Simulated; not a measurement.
# Timings for C6H7ClO: r²SCAN and PBE0

C6H7ClO (SMILES CC(=O)CC1(Cl)C=C1) has 15 atoms, and is taken here as neutral and with spin multiplicity 3, which need not be its ground state. A run at the PBE0/def2-SVPD level (226 basis functions) needed 33 s, on 2 threads of an Intel Xeon at 2.5 GHz (Skylake/Cascade Lake).

Neighbour distances: C–Cl 1.83 Å, C–O 1.21 Å, C–C 1.31 to 1.53 Å, C–H 1.09 to 1.10 Å. Single point, computed with an electronic-structure code. Settings: def2-SVPD (226 functions); unrestricted. PBE0 took 33 s on 2 threads of an Intel Xeon at 2.5 GHz (Skylake/Cascade Lake). Result: energy −767.19789 hartree.

Another geometry was used too. Neighbour distances: C–Cl 1.80 Å, C–O 1.20 Å, C–C 1.31 to 1.53 Å, C–H 1.06 to 1.09 Å. Single point, computed with an electronic-structure code. Settings: def2-SVP (151 functions); unrestricted; no search from other starts. r²SCAN-D4 took 14 s on 2 threads of an Intel Xeon at 2.5 GHz (Skylake/Cascade Lake). Result: energy −767.47414 hartree.

The PBE0/def2-SVPD run was launched with `dft run input.yaml --threads 2 --pin off --max-ram 5220MiB --events-out events.jsonl --progress --plain --runs-dir runs`.

Times are wall-clock times, each measured once on a shared host, where other jobs can slow it. The program was a development build of December 2026, and later builds may differ in speed. Unless noted, its times include a search for a lower state from other starts. The results hold for the settings shown, and need not be converged.
